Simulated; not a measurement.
# Al4H4 at 3 levels of theory: results, times and hardware

Al4H4 has 8 atoms, and is taken here as neutral and with spin multiplicity 3, which need not be its ground state. A run at the HSE06-D4/def2-TZVPD level (208 basis functions) needed 7.5 s, on 4 threads of an Arm Neoverse V2, building on an earlier run. Every run below took under ten seconds.

Neighbour distances: Al–Al 2.52 to 2.90 Å, Al–H 1.63 to 1.87 Å. Single points, run with an electronic-structure code. Settings: def2-TZVPD (208 functions); unrestricted; no search from other starts. Each run used 4 threads of an Arm Neoverse V2.
- PBE-D4 (started from an earlier run): 4.2 s; energy −971.52816 hartree
- HSE06-D4 (started from an earlier run): 7.5 s; energy −971.58892 hartree
- PBE0-D4: 8.5 s; energy −971.61312 hartree

No ratio to PBE-D4 is drawn for HSE06-D4 or PBE0-D4, because of different settings or a start from an earlier run.

The HSE06-D4 run was launched with `dft run in.yaml --threads 4 --pin off --events-out ev --progress --plain --max-ram 4787MiB`.

Times are wall-clock times, each measured once on a shared host, where other jobs can slow it. The program was a development build of December 2026, and later builds may differ in speed. Results belong to these settings; their convergence is not shown here.
